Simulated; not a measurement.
Timings for CHBGe: PBE, CCSD(T) and more

CHBGe has 4 atoms, and is taken here as neutral and with spin multiplicity 1. A run at the CCSD(T)/cc-pVDZ level (60 basis functions) finished in 2.6 s, on 1 thread of an Arm Neoverse V2.

Neighbour distances: Ge–C 1.78 Å, B–Ge 1.84 Å, B–H 1.18 Å. Single points, run with an electronic-structure code.

Method          Basis                    Energy (hartree)  Correlation energy (hartree)  Dipole (D)  Wall time  Hardware                         Notes
PBE             cc-pVTZ (117 functions)  −2139.94971       –                             –           14 s       1 thread, AMD EPYC 7R13 (Zen 3)  unrestricted
r²SCAN          cc-pVTZ (117 functions)  −2140.30097       –                             3.42        38 s       1 thread, AMD EPYC 7R13 (Zen 3)  unrestricted; also forces
HF              cc-pVTZ (117 functions)  −2138.31006       –                             –           22 s       1 thread, AMD EPYC 7R13 (Zen 3)  unrestricted
B3LYP           cc-pVTZ (117 functions)  −2140.39716       –                             –           21 s       1 thread, AMD EPYC 7R13 (Zen 3)  unrestricted
HSE06           cc-pVTZ (117 functions)  −2139.99168       –                             –           22 s       1 thread, AMD EPYC 7R13 (Zen 3)  unrestricted
PBE0            cc-pVTZ (117 functions)  −2139.99445       –                             3.45        22 s       1 thread, AMD EPYC 7R13 (Zen 3)  unrestricted; also forces
B2PLYP          cc-pVTZ (117 functions)  −2139.86544       –                             –           40 s       1 thread, AMD EPYC 7R13 (Zen 3)  16 frozen orbitals; unrestricted
MP2             cc-pVDZ (60 functions)   −2155.60708       −0.24355                      –           2.5 s      1 thread, Arm Neoverse V2        11 frozen orbitals; unrestricted; no search from other starts; scalar-relativistic; also forces
RPA@PBE         cc-pVTZ (117 functions)  −2138.82781       −0.61985                      –           23 s       1 thread, AMD EPYC 7R13 (Zen 3)  16 frozen orbitals; unrestricted
SC-NEVPT2(8,8)  cc-pVDZ (60 functions)   −2138.48518       –                             –           17 s       1 thread, Arm Neoverse V2        frozen core

No ratio to PBE/cc-pVTZ is drawn for the higher levels, because of different hardware or settings or searches for a lower state. ⟨S²⟩ of the unrestricted determinant reaches 1.63, against 0.00 for a pure spin state.

Another geometry was used too. Neighbour distances: Ge–C 1.79 Å, B–Ge 1.84 Å, B–H 1.20 Å. The geometry need not be a minimum. Single points, run with an electronic-structure code. Settings: cc-pVDZ (60 functions); unrestricted. Hardware for each run: 1 thread of an Arm Neoverse V2.

Method   Energy (hartree)  Correlation energy (hartree)  Wall time  Notes
PBE      −2139.86567       –                             6.5 s
CCSD(T)  −2138.51879       −0.29363                      2.6 s      16 frozen orbitals; no search from other starts

No ratio is drawn from the two times, since the runs differ in settings. ⟨S²⟩ of the unrestricted determinant reaches 1.62, against 0.00 for a pure spin state. The T1 diagnostic reaches 0.086, so coupled cluster is less dependable here than usual.

The CCSD(T)/cc-pVDZ run was launched with:
    dft run in.yaml --threads 1 --pin off --events-out ev --progress --plain --max-ram 2393MiB

Times are wall-clock times, each measured once on a host shared with other jobs, which makes it rough. The times of the program are those of a development build of December 2026. Unless noted, its times include a search for a lower state from other starts. Results belong to these settings; their convergence is not shown here.
